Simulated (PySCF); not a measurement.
# The cost of calculations on CH4OSZn

CH4OSZn (SMILES C[O][Zn][SH]) has 8 atoms, and is taken here as neutral and with spin multiplicity 1. A run at the G₀W₀@BP86/6-31G* level (88 basis functions) needed 29 s in PySCF, on 1 thread of an Arm Neoverse V1. Every run below took under a minute.

Neighbour distances include: Zn–S 2.23 Å, Zn–O 1.75 Å, C–O 1.40 Å, S–H 1.32 Å. Single points, run with PySCF 2.14.0. Settings: 6-31G* (88 functions). Hardware for each run: 1 thread of an Arm Neoverse V1.

| Method | Energy (hartree) | Correlation energy (hartree) | HOMO–LUMO gap (eV) | Wall time | Notes |
| --- | --- | --- | --- | --- | --- |
| MP2 | −2290.80287 | −0.72736 | – | 3.3 s | 12 frozen orbitals |
| G₀W₀@BP86 | – | – | 7.93 | 29 s |  |

No cost ratio is given, since the runs differ in settings. The GW gap is that between quasiparticle levels.

The G₀W₀@BP86 run was launched with `OMP_NUM_THREADS=1 python calc.py`.

Times are wall-clock times, each measured once on a shared host, where other jobs can slow it. The results hold for the settings shown, and need not be converged.
